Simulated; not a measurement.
# The cost of calculations on C4H2N2OSe

C4H2N2OSe (SMILES N#Cc1cc(O)[se]n1) has 10 atoms, and is taken here as neutral and with spin multiplicity 1. A run at the CCSD(T)/def2-SVP level (140 basis functions) needed 33 s, on 4 threads of an Arm Neoverse V1.

Neighbour distances include: N–Se 1.80 Å, C–Se 1.87 Å, C–O 1.33 Å, C–N 1.16 to 1.31 Å. Single points, computed with an electronic-structure code. Each one ran with 4 threads of an Arm Neoverse V1.
- MP2 (def2-TZVPP, 293 functions; 16 frozen orbitals): 9.6 s; energy −2737.82147 hartree, correlation energy −1.50654 hartree
- CCSD(T) (def2-SVP, 140 functions; 16 frozen orbitals): 33 s; energy −2736.92552 hartree, correlation energy −1.30722 hartree

No ratio is drawn from the two times, since the runs differ in settings.

Another geometry was used too. Neighbour distances include: N–Se 1.77 Å, C–Se 1.87 Å, C–O 1.34 Å, C–N 1.15 to 1.31 Å. Single point, run with an electronic-structure code. Settings: def2-SVP (140 functions); no search from other starts. r²SCAN-D4 took 2.0 s on 4 threads of an Arm Neoverse V1. Result: energy −2739.12438 hartree.

The CCSD(T)/def2-SVP run was launched with `dft run input.yaml --threads 4 --pin off --max-ram 7830MiB --events-out events.jsonl --progress --plain --runs-dir runs`.

Times are wall-clock times, each measured once on a host shared with other jobs, which makes it rough. The program was a development build of December 2026, and later builds may differ in speed. Unless noted, its times include a search for a lower state from other starts. The results hold for the settings shown, and need not be converged.
